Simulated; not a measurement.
# The cost of calculations on B15P16

The system is a supercell of composition B15P16 with a charge of −3 per cell. A run at the HSE06 level (31 atoms, 1×1×1 shifted k mesh) took 18 s, on 8 threads of an Arm Neoverse N1, building on an earlier run. Every run below took under a minute.

Cell: 31 atoms, edges of 7.878 Å, angles of 109.5°, 12.14 Å³ per atom. Single points with forces, computed with an electronic-structure code. Settings: a 1×1×1 shifted k mesh; no spin polarisation. Each run used 8 threads of an Arm Neoverse N1.
- LDA (plane waves to 420 eV with PAW (an earlier set)): 2.3 s; gap 1.61 eV, largest force 0.134 eV/Å
- PBE (plane waves to 550 eV with PAW (an earlier set)): 3.4 s; gap 1.68 eV, largest force 0.026 eV/Å
- r²SCAN (plane waves to 500 eV with PAW (an earlier set)): 4.4 s; gap 1.90 eV, largest force 0.158 eV/Å
- HSE06 (plane waves to 420 eV with PAW (an earlier set); started from an earlier run; also populations and analysis of states): 18 s; largest force 0.159 eV/Å

No ratio to PBE is drawn for r²SCAN or HSE06, since the runs differ in settings. At one k point in this cell, the results of HSE06 may be off.

The HSE06 run was launched with `dft run input.yaml --threads 8 --pin off --max-ram 18841MiB --backend cpu --events-out ev --progress --plain --runs-dir out`.

Times are wall-clock times, each measured once on a host shared with other jobs, which makes it rough. The program was a development build of December 2026, and later builds may differ in speed. Gaps lie between the cell's highest filled and lowest empty level on the k mesh. The 1×1×1 mesh is coarse, and a denser one would cost more. Results belong to these settings; their convergence is not shown here.
